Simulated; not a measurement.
C3H11AlN: results and run times by method

C3H11AlN has 16 atoms, and is taken here as neutral and with spin multiplicity 2. A run at the CCSD(T)/def2-SVP level (129 basis functions) finished in 25 s, on 8 threads of an Arm Neoverse V2. Every run below took under a minute.

Neighbour distances: Al–N 2.13 Å, C–N 1.42 to 1.47 Å, Al–H 1.61 Å, C–H 1.09 to 1.10 Å. Single points, run with an electronic-structure code. Settings: def2-SVP (129 functions); unrestricted. Each run used 8 threads of an Arm Neoverse V2.

Method   Energy (hartree)  Correlation energy (hartree)  Wall time  Notes
PBE      −417.44707        –                             1.3 s
SVWN5    −415.16777        –                             0.70 s
r²SCAN   −417.70316        –                             2.8 s
HF       −416.11516        –                             0.72 s
B3LYP    −417.86768        –                             1.7 s
PBE0-D4  −417.52078        –                             1.7 s
ωB97M-V  −417.70565        –                             6.3 s
B2PLYP   −417.50593        –                             1.9 s      9 frozen orbitals
MP2      −416.78045        −0.66529                      0.84 s     9 frozen orbitals
RPA@PBE  −417.24083        −1.17272                      2.1 s      9 frozen orbitals
CCSD(T)  −416.87724        −0.76207                      25 s       9 frozen orbitals

No ratio to PBE is drawn for the higher levels, because of different settings or searches for a lower state. MP2 gives 87 % of the correlation energy of CCSD(T).

The CCSD(T) run was launched with:
    dft run in.yaml --threads 8 --pin off --max-ram 17400MiB --events-out events.jsonl --progress --plain --runs-dir runs

Times are wall-clock times, each measured once on a host shared with other jobs, which makes it rough. The program was a development build of December 2026, and later builds may differ in speed. Unless noted, its times include a search for a lower state from other starts. The results hold for the settings shown, and need not be converged.
